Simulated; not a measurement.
# Rb4H4: results and run times by method

Rb4H4 has 8 atoms, and is taken here as neutral and with spin multiplicity 1. A run at the CCSD(T)/def2-TZVP level (156 basis functions) needed 62 s, on 4 threads of an Arm Neoverse V1, building on an earlier run. Every run below took under five minutes.

Neighbour distances: Rb–Rb 4.11 to 5.12 Å, Rb–H 2.55 to 2.71 Å. Single points, run with an electronic-structure code. Settings: def2-TZVP (156 functions); no search from other starts; core potential; started from an earlier run. Each run used 4 threads of an Arm Neoverse V1.
- PBE-D4 (also forces): 3.6 s; energy −98.70655 hartree, HOMO–LUMO gap 1.80 eV, dipole 7.66 D
- r²SCAN-D4: 6.5 s; energy −98.76971 hartree, HOMO–LUMO gap 2.33 eV
- HF: 1.1 s; energy −97.45419 hartree, HOMO–LUMO gap 6.37 eV
- BHLYP-D4: 3.8 s; energy −98.55132 hartree, HOMO–LUMO gap 4.32 eV
- PBE0-D4: 3.4 s; energy −98.70862 hartree, HOMO–LUMO gap 3.15 eV
- CCSD(T) (no frozen orbitals): 62 s; energy −97.85844 hartree, correlation energy −0.40424 hartree

No ratio to PBE-D4 is drawn for the higher levels, since the runs differ in settings.

The CCSD(T) run was launched with `dft run in.yaml --threads 4 --pin off --events-out ev --progress --plain --max-ram 3916MiB`.

Each time is the wall time of a single run on a shared host, where other jobs can slow it. The times of the program are those of a development build of December 2026. Results belong to these settings; their convergence is not shown here.
